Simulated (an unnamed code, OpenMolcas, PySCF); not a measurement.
How long does CCSD(T) take for C3H8S2?

C3H8S2 (SMILES SCCCS) has 13 atoms, and is taken here as neutral and with spin multiplicity 1. A run at the CCSD(T)/def2-TZVPP level (289 basis functions) finished in 71 s in the unnamed code, on 4 threads of an Intel Xeon 6975P-C (Granite Rapids).

Neighbour distances: C–S 1.81 Å, C–C 1.52 Å, S–H 1.34 Å, C–H 1.09 to 1.10 Å. Single points, computed with the unnamed code. Hardware for each run: 4 threads of an Intel Xeon 6975P-C (Granite Rapids).

Method        Basis                       Energy (hartree)  Correlation energy (hartree)  HOMO–LUMO gap (eV)  Dipole (D)  Wall time  Notes
LDA           def2-TZVPP (289 functions)  −911.71100        –                             4.69                –           1.1 s
BLYP-D4       def2-TZVPP (289 functions)  −915.52772        –                             4.69                –           1.6 s
B97M-V        def2-TZVPP (289 functions)  −915.38672        –                             5.32                –           5.0 s
r²SCAN-D4     def2-TZVPP (289 functions)  −915.45796        –                             5.41                1.58        3.0 s      also forces
CAM-B3LYP-D4  def2-TZVPP (289 functions)  −915.54414        –                             9.21                –           2.7 s
HSE06-D4      def2-TZVPP (289 functions)  −915.14823        –                             6.14                –           2.7 s
PBE0-D4       def2-TZVPP (289 functions)  −915.17137        –                             6.92                –           2.4 s
B2PLYP        def2-TZVPP (289 functions)  −915.21451        –                             –                   –           4.0 s      13 frozen orbitals
MP2           def2-QZVPP (551 functions)  −914.36482        −0.94720                      –                   –           20 s       13 frozen orbitals
RPA@PBE       def2-TZVPP (289 functions)  −914.83116        −1.49713                      –                   –           3.8 s      13 frozen orbitals
CCSD(T)       def2-TZVPP (289 functions)  −914.37860        −0.98928                      –                   –           71 s       13 frozen orbitals

At the same numerical settings on the same kind of machine, B2PLYP/def2-TZVPP took about 3.6 times as long as LDA/def2-TZVPP, RPA@PBE/def2-TZVPP about 3.4 times and CCSD(T)/def2-TZVPP about 64 times. No ratio to LDA/def2-TZVPP is drawn for r²SCAN-D4/def2-TZVPP or MP2/def2-QZVPP, since the runs differ in settings.

Another geometry was used too. Neighbour distances: C–S 1.82 to 1.83 Å, C–C 1.52 Å, S–H 1.33 Å, C–H 1.09 Å. Single points, run with PySCF 2.14.0. Settings: cc-pVDZ (118 functions). Hardware for each run: 1 thread of an Intel Xeon at 2.7 GHz.

Method   Energy (hartree)  Correlation energy (hartree)  HOMO–LUMO gap (eV)  Dipole (D)  Notes
PBE      −915.00051        –                             4.96                1.63
r²SCAN   −915.39006        –                             5.58                1.71
B3LYP    −915.55190        –                             6.65                1.60
CCSD(T)  −914.12394        −0.79551                      –                   –           13 frozen orbitals

The geometry is the same as just above. Single points, computed with OpenMolcas 26.06.

Method  Basis                       Energy (hartree)  Correlation energy (hartree)  HOMO–LUMO gap (eV)  Dipole (D)  Hardware                   Notes
TPSSh   ANO-L-VDZP (118 functions)  −915.62580        –                             5.68                1.62        1 thread, Arm Neoverse V2
MP2     ANO-S-VDZP (118 functions)  −913.96087        −0.59796                      –                   –           1 thread, Arm Neoverse V1  15 frozen orbitals

The CCSD(T)/def2-TZVPP run was launched with:
    dft run in.yaml --threads 4 --pin off --events-out ev --progress --plain --max-ram 10444MiB

Times are wall-clock times, each measured once on a shared host, where other jobs can slow it. The times of the unnamed code are those of a development build of December 2026. Unless noted, its times include a search for a lower state from other starts. Results belong to these settings; their convergence is not shown here.
